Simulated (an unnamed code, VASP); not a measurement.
# Timings for K2BrCl: PBEsol and more

The system is a crystal of composition K2BrCl.

Starting cell: 16 atoms, space group C2/m, edges of 7.883, 7.883 and 9.102 Å, angles of 90°, 106.8° and 99.6°, 33.33 Å³ per atom. Relaxations of cell and atoms, computed with the unnamed code. Settings: a 4×4×4 k mesh; no spin polarisation. Hardware for each run: 4 threads of an Intel Xeon at 2.7 GHz.
- PBEsol (plane waves to 420 eV with PAW): 4.0 min; relaxed volume 32.73 Å³/atom, gap 4.54 eV
- r²SCAN (plane waves to 500 eV with PAW): 6.5 min; relaxed volume 33.57 Å³/atom, gap 5.25 eV

No ratio is drawn from the two times, since the runs differ in settings.

Another cell: 16 atoms, space group C2/m, edges of 7.831, 7.845 and 9.043 Å, angles of 90°, 106.8° and 99.6°, 32.73 Å³ per atom. Single point with forces and stress, run with VASP 6.6.1. Settings: plane waves to 400 eV with PAW (Br, Cl, K_sv); a 2×2×2 k mesh; no spin polarisation; HSE06 (PRECFOCK = Fast). Result: gap 5.89 eV, pressure 0.9 GPa, largest force 0.006 eV/Å.

HSE06 includes a first step with PBE.

Each step of the HSE06 run was launched with `mpirun -np 1 vasp_std > vasp.out`.

Times are wall-clock times, each measured once on a host shared with other jobs, which makes it rough. The times of the unnamed code are those of a development build of December 2026. Gaps are read on the k mesh, which can miss the band edges. The results hold for the settings shown, and need not be converged.
